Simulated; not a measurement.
What PBE and HSE06 cost for AlSi31H

The system is a supercell of composition AlSi31H. A run at the HSE06 level (33 atoms, 1×1×1 shifted k mesh) took 8.9 s, on 8 threads of an Intel Xeon 6975P-C (Granite Rapids), building on an earlier run. Every run below took under ten seconds.

Cell: 33 atoms, edges of 9.474 Å, angles of 109.5°, 19.84 Å³ per atom. Single points with forces, run with an electronic-structure code. Settings: a 1×1×1 shifted k mesh; no spin polarisation. Each one ran with 8 threads of an Intel Xeon 6975P-C (Granite Rapids).

Method  Basis                         Gap (eV)  Largest force (eV/Å)  Wall time  Notes
PBE     PAW (an earlier set), 550 eV  1.61      0.020                 1.6 s
r²SCAN  PAW (an earlier set), 500 eV  1.86      0.185                 2.2 s
HSE06   PAW (an earlier set), 420 eV  –         0.175                 8.9 s      started from an earlier run; also populations and analysis of states

No ratio to PBE is drawn for r²SCAN or HSE06, since the runs differ in settings. At one k point in this cell, the results of HSE06 may be off.

The HSE06 run was launched with:
    dft run input.yaml --threads 8 --pin off --max-ram 18841MiB --backend cpu --events-out ev --progress --plain --runs-dir out

Each time is the wall time of a single run on a host shared with other jobs, which makes it rough. The program was a development build of December 2026, and later builds may differ in speed. Gaps lie between the cell's highest filled and lowest empty level on the k mesh. The 1×1×1 mesh is coarse, and a denser one would cost more. The results hold for the settings shown, and need not be converged.
